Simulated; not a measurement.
Timings for C3H5ClSi: PBE, CCSD(T) and more

C3H5ClSi (SMILES C#C[SiH2]CCl) has 10 atoms, and is taken here as neutral and with spin multiplicity 1. A run at the CCSD(T)/def2-TZVPP level (247 basis functions) needed 71 s, on 4 threads of an AMD EPYC 7R13 (Zen 3). Every run below took under five minutes.

Neighbour distances include: C–Cl 1.78 Å, Si–C 1.82 to 1.88 Å, C–C 1.21 Å, Si–H 1.48 to 1.49 Å. Single points, computed with an electronic-structure code. Hardware for each run: 4 threads of an AMD EPYC 7R13 (Zen 3).

Method     Basis                       Energy (hartree)  Correlation energy (hartree)  HOMO–LUMO gap (eV)  Dipole (D)  Wall time  Notes
PBE-D4     def2-TZVPP (247 functions)  −866.53402        –                             5.42                1.36        1.8 s      also forces
r²SCAN-D4  def2-TZVPP (247 functions)  −866.89719        –                             5.95                1.46        3.3 s      also forces
B3LYP-D4   def2-TZVPP (247 functions)  −867.08285        –                             7.20                1.44        3.4 s      also forces
PBE0-D4    def2-TZVPP (247 functions)  −866.61089        –                             7.65                –           2.2 s
ωB97X-V    def2-TZVPP (247 functions)  −866.87786        –                             12.14               –           4.9 s
B2PLYP     def2-TZVPP (247 functions)  −866.67243        –                             –                   –           4.1 s      13 frozen orbitals
MP2        def2-QZVPP (461 functions)  −865.83206        −0.84164                      –                   –           16 s       13 frozen orbitals
CCSD(T)    def2-TZVPP (247 functions)  −865.83400        −0.87028                      –                   –           71 s       13 frozen orbitals

On like hardware and at like settings, r²SCAN-D4/def2-TZVPP took about 1.9 times as long as PBE-D4/def2-TZVPP, and B3LYP-D4/def2-TZVPP about 1.9 times. No ratio to PBE-D4/def2-TZVPP is drawn for the other higher levels, since the runs differ in settings.

The CCSD(T)/def2-TZVPP run was launched with:
    dft run in.yaml --threads 4 --pin off --events-out ev --progress --plain --max-ram 10444MiB

Each time is the wall time of a single run on a shared host, where other jobs can slow it. The times of the program are those of a development build of December 2026. Unless noted, its times include a search for a lower state from other starts. Results belong to these settings; their convergence is not shown here.
